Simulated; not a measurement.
# The cost of calculations on CuInSiH3F

CuInSiH3F has 7 atoms, and is taken here as neutral and with spin multiplicity 1. A run at the r²SCAN-D4/def2-SVP level (104 basis functions) took 1.3 s, on 2 threads of an Intel Xeon 6975P-C (Granite Rapids). Every run below took under ten seconds.

Neighbour distances include: Cu–In 3.06 Å, In–F 2.19 Å, Cu–Si 2.29 Å, Cu–H 1.55 Å. Single points, computed with an electronic-structure code. Hardware for each run: 2 threads of an Intel Xeon 6975P-C (Granite Rapids).
- r²SCAN-D4 (def2-SVP, 104 functions; no search from other starts; core potential): 1.3 s; energy −2221.40640 hartree, HOMO–LUMO gap 2.58 eV
- HF (STO-3G, 62 functions): 4.2 s; energy −7688.47798 hartree

No cost ratio is given, since the runs differ in settings.

The r²SCAN-D4/def2-SVP run was launched with `dft run input.yaml --threads 2 --pin off --max-ram 4350MiB --events-out events.jsonl --progress --plain --runs-dir runs`.

Each time is the wall time of a single run on a host shared with other jobs, which makes it rough. The times of the program are those of a development build of December 2026. Unless noted, its times include a search for a lower state from other starts. Results belong to these settings; their convergence is not shown here.
